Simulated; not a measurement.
SiNH at 13 levels of theory: results, times and hardware

SiNH has 3 atoms, and is taken here as neutral and with spin multiplicity 3, which need not be its ground state. A run at the CCSDTQ/cc-pVDZ level (37 basis functions) finished in 88 s, on one NVIDIA H100 GPU and 2 threads of an AMD EPYC 7R13 (Zen 3). Every run below took under five minutes.

Neighbour distances: Si–N 1.65 Å, Si–H 1.52 Å. The geometry need not be a minimum. Single points, computed with an electronic-structure code.

Method         Basis                   Energy (hartree)  Correlation energy (hartree)  Dipole (D)  Wall time  Hardware                                            Notes
PBE            cc-pVTZ (78 functions)  −344.49864        –                             –           2.2 s      1 thread, AMD EPYC 7R13 (Zen 3)                     unrestricted
r²SCAN         cc-pVTZ (78 functions)  −344.65561        –                             2.49        7.0 s      1 thread, AMD EPYC 7R13 (Zen 3)                     unrestricted; also forces
HF             cc-pVTZ (78 functions)  −343.87075        –                             –           2.9 s      1 thread, AMD EPYC 7R13 (Zen 3)                     unrestricted
B3LYP          cc-pVTZ (78 functions)  −344.73055        –                             –           2.8 s      1 thread, AMD EPYC 7R13 (Zen 3)                     unrestricted
PBE0           cc-pVTZ (78 functions)  −344.51905        –                             2.62        3.0 s      1 thread, AMD EPYC 7R13 (Zen 3)                     unrestricted; also forces
ωB97M-V        cc-pVTZ (78 functions)  −344.66466        –                             2.74        12 s       1 thread, AMD EPYC 7R13 (Zen 3)                     unrestricted; also forces
PBE-QIDH       cc-pVTZ (78 functions)  −344.40852        –                             –           6.0 s      1 thread, AMD EPYC 7R13 (Zen 3)                     6 frozen orbitals; unrestricted
RPA@PBE        cc-pVTZ (78 functions)  −344.30754        −0.48483                      –           3.6 s      1 thread, AMD EPYC 7R13 (Zen 3)                     6 frozen orbitals; unrestricted
MRCISD+Q(4,4)  cc-pVDZ (37 functions)  −344.06428        –                             –           5.5 s      1 thread, AMD EPYC 7R13 (Zen 3)                     frozen core; restricted open-shell
CCSD(T)        cc-pVTZ (78 functions)  −344.15622        −0.31210                      –           35 s       1 thread, AMD EPYC 7R13 (Zen 3)                     6 frozen orbitals; restricted open-shell; also forces
CCSDT(Q)       cc-pVTZ (78 functions)  −344.15942        −0.31530                      –           31 s       1 × NVIDIA H100 + 2 threads, AMD EPYC 7R13 (Zen 3)  6 frozen orbitals; restricted open-shell
CCSDTQ         cc-pVDZ (37 functions)  −344.07465        −0.26411                      –           88 s       1 × NVIDIA H100 + 2 threads, AMD EPYC 7R13 (Zen 3)  6 frozen orbitals; restricted open-shell
full CI        6-31G (24 functions)    −343.90664        –                             –           26 s       1 × NVIDIA H100 + 2 threads, AMD EPYC 7R13 (Zen 3)  6 frozen orbitals; restricted open-shell

No ratio to PBE/cc-pVTZ is drawn for the higher levels, because of different hardware or settings or searches for a lower state. ⟨S²⟩ of the unrestricted determinant reaches 2.40, against 2.00 for a pure spin state. CCSDT(Q)/cc-pVTZ lies 3.20 millihartree below CCSD(T)/cc-pVTZ. The T1 diagnostic reaches 0.062, so coupled cluster is less dependable here than usual.

The CCSDTQ/cc-pVDZ run was launched with:
    dft run in.yaml --threads 2 --pin off --events-out ev --progress --plain --max-ram 24576MiB --backend cuda --devices 0, --max-vram 18GiB

Times are wall-clock times, each measured once on a shared host, where other jobs can slow it. Other jobs may have used the GPU too. The times of the program are those of a development build of December 2026. Unless noted, its times include a search for a lower state from other starts. Results belong to these settings; their convergence is not shown here.
